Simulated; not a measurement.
# Si47C48O: results and run times by method

The system is a supercell of composition Si47C48O with a charge of −1 per cell. A run at the HSE06 level (96 atoms, 1×1×1 shifted k mesh) finished in 30 s, on one NVIDIA GB200 GPU and 8 threads of an Arm Neoverse V2.

Cell: 96 atoms, edges of 9.234, 10.663 and 10.076 Å, angles of 90°, 10.33 Å³ per atom. Single point with forces, populations and analysis of states, computed with an electronic-structure code. Settings: plane waves to 420 eV with PAW; a 1×1×1 shifted k mesh; spin-polarised; symmetry off. HSE06 took 30 s on one NVIDIA GB200 GPU and 8 threads of an Arm Neoverse V2. Result: gap 1.10 eV, largest force 0.578 eV/Å, net moment 1.00 μB.

The forces show that the atoms are well away from equilibrium.

Starting cell: 96 atoms, edges of 9.234, 10.663 and 10.076 Å, angles of 90°, 10.33 Å³ per atom. Its atoms' positions may differ from those above. Relaxation of the atoms, run with an electronic-structure code. Further output: populations. Settings: plane waves to 420 eV with PAW; a 1×1×1 shifted k mesh; spin-polarised; symmetry off. PBEsol took 7.7 s on one NVIDIA GB200 GPU and 8 threads of an Arm Neoverse V2. Result: gap 0.50 eV, net moment 1.00 μB.

The HSE06 run was launched with `dft run in.yaml --threads 8 --pin off --max-ram 118750MiB --runs-dir r --events-out ev --progress --plain --backend cuda --devices 0, --max-vram 170GiB`.

Times are wall-clock times, each measured once on a shared host, where other jobs can slow it. Other jobs may have used the GPU too. The times of the program are those of a development build of December 2026. With spin, its times can include a search for a lower state. Gaps lie between the cell's highest filled and lowest empty level on the k mesh. Results belong to these settings; their convergence is not shown here.
